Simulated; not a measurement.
# What PBE and CCSD(T) cost for C2H3IOS

C2H3IOS (SMILES C#CS.OI) has 8 atoms, and is taken here as neutral and with spin multiplicity 1. A run at the CCSD(T)/def2-SVP level (101 basis functions) needed 37 s, on 1 thread of an Intel Xeon at 2.7 GHz. Every run below took under a minute.

Neighbour distances include: O–I 1.96 Å, C–S 1.69 Å, C–C 1.20 Å, S–H 1.34 Å. No bond of normal length joins C2H2S and HOI, which come within 2.68 Å. Single points, run with an electronic-structure code. Settings: core potential. Each run used 1 thread of an Intel Xeon at 2.7 GHz.

| Method | Basis | Energy (hartree) | Correlation energy (hartree) | Wall time | Notes |
| --- | --- | --- | --- | --- | --- |
| PBE | def2-TZVP (198 functions) | −848.74074 | – | 7.2 s |  |
| RPBE | def2-TZVP (198 functions) | −849.12912 | – | 7.2 s |  |
| B3LYP-D3(BJ) | def2-TZVP (198 functions) | −849.22952 | – | 9.0 s |  |
| r²SCAN0 | def2-TZVP (198 functions) | −849.04384 | – | 11 s |  |
| ωB97X | def2-TZVP (198 functions) | −849.09993 | – | 26 s |  |
| CCSD(T) | def2-SVP (101 functions) | −846.90879 | −0.76021 | 37 s | 12 frozen orbitals |

At the same numerical settings on the same kind of machine, B3LYP-D3(BJ)/def2-TZVP took about 1.3 times as long as PBE/def2-TZVP. No ratio to PBE/def2-TZVP is drawn for CCSD(T)/def2-SVP, since the runs differ in settings.

The CCSD(T)/def2-SVP run was launched with `dft run molecule.yaml --threads 1 --pin off --max-ram 2610MiB --events-out events.jsonl --progress --plain --runs-dir runs`.

Each time is the wall time of a single run on a shared host, where other jobs can slow it. The times of the program are those of a development build of December 2026. Unless noted, its times include a search for a lower state from other starts. The results hold for the settings shown, and need not be converged.
